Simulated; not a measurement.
# Si2HOF2: results and run times by method

Si2HOF2 has 6 atoms, and is taken here with a charge of −1 and with spin multiplicity 1. A run at the CCSD(T)/def2-SVPD level (125 basis functions) took 11 s, on 2 threads of an Intel Xeon 6975P-C (Granite Rapids).

Neighbour distances: Si–Si 2.60 Å, Si–F 1.71 Å, Si–O 1.73 Å, Si–H 1.76 Å. Single points, run with an electronic-structure code. Each one ran with 2 threads of an Intel Xeon 6975P-C (Granite Rapids).

| Method | Basis | Energy (hartree) | Correlation energy (hartree) | HOMO–LUMO gap (eV) | Wall time | Notes |
| --- | --- | --- | --- | --- | --- | --- |
| PBE0 | def2-TZVPD (215 functions) | −854.34530 | – | 5.16 | 5.1 s | also forces |
| MP2 | def2-TZVPPD (233 functions) | −853.49819 | −0.98168 | – | 5.1 s | 13 frozen orbitals |
| CCSD(T) | def2-SVPD (125 functions) | −852.81239 | −0.83689 | – | 11 s | 13 frozen orbitals |

No ratio to PBE0/def2-TZVPD is drawn for MP2/def2-TZVPPD or CCSD(T)/def2-SVPD, since the runs differ in settings.

The CCSD(T)/def2-SVPD run was launched with `dft run input.yaml --threads 2 --pin off --max-ram 4350MiB --events-out events.jsonl --progress --plain --runs-dir runs`.

Times are wall-clock times, each measured once on a host shared with other jobs, which makes it rough. The program was a development build of December 2026, and later builds may differ in speed. Unless noted, its times include a search for a lower state from other starts. The results hold for the settings shown, and need not be converged.
